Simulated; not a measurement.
What PBE and r²SCAN cost for MnZn3

The system is a crystal of composition MnZn3. A run at the r²SCAN level (4 atoms, 15×15×4 k mesh) took 2.4 min, on 2 threads of an Arm Neoverse N1. Every run below took under five minutes.

Cell: 4 atoms, space group P-6m2, edges of 2.725, 2.725 and 8.762 Å, angles of 90°, 90° and 120°, 14.09 Å³ per atom. Single points with forces, stress and populations, run with an electronic-structure code. Settings: spin-polarised.

Method  Basis        k mesh   Gap (eV)  Pressure (GPa)  Largest force (eV/Å)  Net moment (μB)  Wall time  Hardware                                       Notes
PBE     PAW, 420 eV  18×18×6  none      −0.6            0.051                 2.40             3.1 min    1 thread, Intel Xeon 6975P-C (Granite Rapids)  also analysis of states
r²SCAN  PAW, 500 eV  15×15×4  none      1.4             0.322                 3.43             2.4 min    2 threads, Arm Neoverse N1                     also Bader charges and fields on a grid

No ratio is drawn from the two times, since the runs differ in hardware and settings.

The r²SCAN run was launched with:
    dft run input.yaml --threads 2 --pin off --max-ram 4096MiB --backend cpu --events-out ev --progress --plain --runs-dir out

Each time is the wall time of a single run on a host shared with other jobs, which makes it rough. The times of the program are those of a development build of December 2026. With spin, its times can include a search for a lower state. The results hold for the settings shown, and need not be converged.
